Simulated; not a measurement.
# What BLYP and CCSD(T) cost for CH10Si3

CH10Si3 (SMILES [SiH3]C[SiH2][SiH3]) has 14 atoms, and is taken here as neutral and with spin multiplicity 1. A run at the CCSD(T)/def2-TZVPP level (297 basis functions) took 2.6 min, on 4 threads of an Arm Neoverse V2. Every run below took under five minutes.

Neighbour distances: Si–Si 2.34 Å, Si–C 1.87 to 1.88 Å, Si–H 1.49 Å, C–H 1.10 Å. Single points, run with an electronic-structure code. Each run used 4 threads of an Arm Neoverse V2.

| Method | Basis | Energy (hartree) | Correlation energy (hartree) | HOMO–LUMO gap (eV) | Dipole (D) | Wall time | Notes |
| --- | --- | --- | --- | --- | --- | --- | --- |
| BLYP-D4 | def2-TZVPP (297 functions) | −912.60590 | – | 6.07 | – | 2.3 s |  |
| revPBE-D4 | def2-TZVPP (297 functions) | −912.47081 | – | 6.11 | – | 2.2 s |  |
| B97M-V | def2-TZVPP (297 functions) | −912.41782 | – | 6.46 | – | 10 s |  |
| r²SCAN-D4 | def2-TZVPP (297 functions) | −912.52884 | – | 6.61 | 1.00 | 4.9 s | also forces |
| BHLYP-D4 | def2-TZVPP (297 functions) | −912.62540 | – | 9.85 | – | 3.5 s |  |
| HSE06-D4 | def2-TZVPP (297 functions) | −912.19781 | – | 7.20 | – | 3.8 s |  |
| PBE0-D4 | def2-TZVPP (297 functions) | −912.22208 | – | 7.97 | – | 3.3 s |  |
| PBE-QIDH | def2-TZVPP (297 functions) | −911.95268 | – | – | – | 6.5 s | 16 frozen orbitals |
| MP2 | def2-QZVPP (567 functions) | −911.16797 | −0.60450 | – | – | 27 s | 16 frozen orbitals |
| RPA@PBE | def2-TZVPP (297 functions) | −911.57015 | −1.09711 | – | – | 6.0 s | 16 frozen orbitals |
| CCSD(T) | def2-TZVPP (297 functions) | −911.20008 | −0.66562 | – | – | 2.6 min | 16 frozen orbitals |

With matching settings and hardware, PBE-QIDH/def2-TZVPP took about 2.8 times as long as BLYP-D4/def2-TZVPP, RPA@PBE/def2-TZVPP about 2.6 times and CCSD(T)/def2-TZVPP about 67 times. No ratio to BLYP-D4/def2-TZVPP is drawn for r²SCAN-D4/def2-TZVPP or MP2/def2-QZVPP, since the runs differ in settings.

The CCSD(T)/def2-TZVPP run was launched with `dft run in.yaml --threads 4 --pin off --events-out ev --progress --plain --max-ram 10444MiB`.

Each time is the wall time of a single run on a host shared with other jobs, which makes it rough. The program was a development build of December 2026, and later builds may differ in speed. Unless noted, its times include a search for a lower state from other starts. Results belong to these settings; their convergence is not shown here.
